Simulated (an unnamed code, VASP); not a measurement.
# The cost of calculations on NbInO4

The system is a crystal of composition NbInO4. A relaxation of cell and atoms at the r²SCAN+rVV10 level (6 atoms, 6×6×6 k mesh) needed 16 min in VASP, with 1 MPI rank on an Intel Xeon.

Starting cell: 6 atoms, space group F-43m, edges of 4.479 Å, angles of 60°, 10.59 Å³ per atom. Relaxation of cell and atoms, run with VASP 6.6.1. Settings: plane waves to 660 eV with PAW (In_d, Nb_sv, O); a 6×6×6 k mesh; no spin polarisation. r²SCAN+rVV10 took 16 min with 1 MPI rank on an Intel Xeon. Result: relaxed volume 10.68 Å³/atom, no gap.

The time of r²SCAN+rVV10 includes a first relaxation with PBE, which took 3.5 min.

Starting cell: 6 atoms, space group F-43m, edges of 4.707 Å, angles of 60°, 12.29 Å³ per atom. Relaxation of cell and atoms, computed with the unnamed code. Settings: plane waves to 420 eV with PAW; a 6×6×6 k mesh; no spin polarisation; PBEsol. Result: relaxed volume 10.59 Å³/atom, no gap.

Each step of the r²SCAN+rVV10 run was launched with `mpirun -np 1 vasp_std > vasp.out`.

Times are wall-clock times, each measured once on a host shared with other jobs, which makes it rough. The unnamed code was a development build of December 2026. The results hold for the settings shown, and need not be converged.
